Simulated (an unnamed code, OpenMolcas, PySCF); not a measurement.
# The cost of calculations on H2S

H2S has 3 atoms, and is taken here with a charge of +1 and with spin multiplicity 2. A run at the CCSDT(Q)/cc-pVTZ level (62 basis functions) needed 3.6 s in the unnamed code, on one NVIDIA H100 GPU and 2 threads of an AMD EPYC 7R13 (Zen 3).

Neighbour distances: S–H 1.34 Å. Single points, run with the unnamed code.

| Method | Basis | Energy (hartree) | Correlation energy (hartree) | Wall time | Hardware | Notes |
| --- | --- | --- | --- | --- | --- | --- |
| PBE | cc-pVTZ (62 functions) | −398.85049 | – | 0.54 s | 1 thread, AMD EPYC 7R13 (Zen 3) | unrestricted |
| B97M-V | cc-pVTZ (62 functions) | −398.92247 | – | 1.9 s | 1 thread, AMD EPYC 7R13 (Zen 3) | unrestricted |
| r²SCAN | cc-pVTZ (62 functions) | −398.99882 | – | 1.1 s | 1 thread, AMD EPYC 7R13 (Zen 3) | unrestricted |
| HF | cc-pVTZ (62 functions) | −398.37454 | – | 0.21 s | 1 thread, AMD EPYC 7R13 (Zen 3) | unrestricted |
| B3LYP | cc-pVTZ (62 functions) | −399.04784 | – | 0.60 s | 1 thread, AMD EPYC 7R13 (Zen 3) | unrestricted |
| PBE0 | cc-pVTZ (62 functions) | −398.88658 | – | 0.57 s | 1 thread, AMD EPYC 7R13 (Zen 3) | unrestricted |
| ωB97M-V | cc-pVTZ (62 functions) | −398.99599 | – | 1.8 s | 1 thread, AMD EPYC 7R13 (Zen 3) | unrestricted |
| B2PLYP | cc-pVTZ (62 functions) | −398.90002 | – | 0.76 s | 1 thread, AMD EPYC 7R13 (Zen 3) | 5 frozen orbitals; unrestricted |
| RPA@PBE | cc-pVTZ (62 functions) | −398.65923 | −0.29601 | 0.67 s | 1 thread, AMD EPYC 7R13 (Zen 3) | 5 frozen orbitals; unrestricted |
| CCSD(T) | cc-pVTZ (62 functions) | −398.55653 | −0.18197 | 1.3 s | 1 thread, AMD EPYC 7R13 (Zen 3) | 5 frozen orbitals; unrestricted |
| CCSD(T) | def2-QZVPP (130 functions) | −398.57516 | −0.19382 | 4.9 s | 4 threads, Arm Neoverse V1 | 5 frozen orbitals; unrestricted |
| CCSDT(Q) | cc-pVTZ (62 functions) | −398.55754 | −0.18298 | 3.6 s | 1 × NVIDIA H100 + 2 threads, AMD EPYC 7R13 (Zen 3) | 5 frozen orbitals; unrestricted |
| full CI | cc-pVDZ (28 functions) | −398.49957 | – | 29 s | 1 thread, Arm Neoverse V2 | 5 frozen orbitals; restricted open-shell |

No ratio to PBE/cc-pVTZ is drawn for the higher levels, because of different hardware or settings or searches for a lower state. CCSDT(Q)/cc-pVTZ lies 1.01 millihartree below CCSD(T)/cc-pVTZ.

Another geometry was used too. Neighbour distances: S–H 1.35 Å. Single points, run with PySCF 2.14.0 (with in-house routines). Settings: unrestricted. Hardware for each run: 1 thread of an Arm Neoverse V1.

| Method | Basis | Energy (hartree) | Correlation energy (hartree) | Notes |
| --- | --- | --- | --- | --- |
| HF | aug-cc-pVTZ (96 functions) | −398.37511 | – | density fitting |
| CAM-B3LYP-D3(BJ) | ma-def2-TZVP (53 functions) | −399.03162 | – | density fitting |
| MP2 | aug-cc-pVTZ (96 functions) | −398.52684 | −0.15172 | 5 frozen orbitals |
| CCSD(T) | aug-cc-pVTZ (96 functions) | −398.55944 | −0.18432 | 5 frozen orbitals |

No ratio to HF/aug-cc-pVTZ is drawn for CAM-B3LYP-D3(BJ)/ma-def2-TZVP, MP2/aug-cc-pVTZ or CCSD(T)/aug-cc-pVTZ, since the runs differ in settings. MP2/aug-cc-pVTZ gives 82 % of the correlation energy of CCSD(T)/aug-cc-pVTZ.

Neighbour distances: S–H 1.34 Å. Single points, computed with OpenMolcas 26.06. Settings: 3-21G (17 functions). Each one ran with 1 thread of an Arm Neoverse V1.

| Method | Energy (hartree) | Notes |
| --- | --- | --- |
| PBE | −396.82438 | unrestricted |
| r²SCAN | −396.94979 | unrestricted |
| HF | −396.34975 | unrestricted |
| PBE0 | −396.86075 | unrestricted |
| CCSD(T) | −396.41614 | 5 frozen orbitals; restricted open-shell |

The CCSDT(Q)/cc-pVTZ run was launched with `dft run in.yaml --threads 2 --pin off --events-out ev --progress --plain --max-ram 16896MiB --backend cuda --devices 0, --max-vram 18GiB`.

Each time is the wall time of a single run on a host shared with other jobs, which makes it rough. Other jobs may have used the GPU too. The unnamed code was a development build of December 2026, and later builds may differ in speed. Unless noted, its times include a search for a lower state from other starts. The results hold for the settings shown, and need not be converged.
